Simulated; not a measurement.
# Zn6H22Te6: results and run times by method

Zn6H22Te6 has 34 atoms, and is taken here with a charge of −1 and with spin multiplicity 2. A run at the PBE0-D4/def2-TZVP level (720 basis functions) took 48 s, on one NVIDIA H100 GPU and 2 threads of an AMD EPYC 7R13 (Zen 3). Every run below took under a minute.

Neighbour distances include: Zn–Te 2.59 to 3.10 Å, Zn–Zn 2.78 to 2.88 Å, Te–H 1.68 to 2.09 Å, Zn–H 1.55 to 1.78 Å. No bond of normal length joins Zn6H18Te6, H2 and H2, which come within 2.25 Å. Single points, run with an electronic-structure code. Settings: def2-TZVP (720 functions); unrestricted; no search from other starts; density fitting; core potential. Hardware for each run: one NVIDIA H100 GPU and 2 threads of an AMD EPYC 7R13 (Zen 3).

| Method | Energy (hartree) | Wall time | Notes |
| --- | --- | --- | --- |
| PBE-D4 | −12296.09586 | 29 s | started from an earlier run |
| BHLYP-D4 | −12297.12445 | 36 s | started from an earlier run |
| PBE0-D4 | −12296.31049 | 48 s |  |

No ratio to PBE-D4 is drawn for BHLYP-D4 or PBE0-D4, because of different settings or a start from an earlier run. The highest filled level lies above zero in at least one run, where the extra charge is then held only by the finite basis.

The PBE0-D4 run was launched with `dft run in.yaml --threads 2 --pin off --events-out ev --progress --plain --max-ram 32768MiB --backend cuda --devices 0, --max-vram 18GiB`.

Times are wall-clock times, each measured once on a host shared with other jobs, which makes it rough. Other jobs may have used the GPU too. The times of the program are those of a development build of December 2026. Results belong to these settings; their convergence is not shown here.
